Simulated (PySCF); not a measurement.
# C6H11N at 2 levels of theory: results, times and hardware

C6H11N (SMILES C=CC=NCCC) has 18 atoms, and is taken here as neutral and with spin multiplicity 1. An NMR calculation at the PBE0/pcSseg-1 level (174 basis functions) finished in 30 s in PySCF, on 1 thread of an Intel Xeon at 2.6 GHz. Every run below took under a minute.

Neighbour distances: C–N 1.26 to 1.43 Å, C–C 1.33 to 1.53 Å, C–H 1.08 to 1.10 Å. NMR calculations, computed with PySCF 2.14.0 (with in-house routines). Settings: density fitting. Each one ran with 1 thread of an Intel Xeon at 2.6 GHz.
- LDA (6-31G*, 120 functions): 16 s; mean C shielding 107.4 ppm, mean H shielding 28.20 ppm, HOMO–LUMO gap 3.57 eV
- PBE0 (pcSseg-1, 174 functions; also field gradients and fields on a grid): 30 s; mean C shielding 94.2 ppm, mean H shielding 28.07 ppm, HOMO–LUMO gap 6.13 eV

No cost ratio is given, since the runs differ in settings.

Times are wall-clock times, each measured once on a host shared with other jobs, which makes it rough. The results hold for the settings shown, and need not be converged.
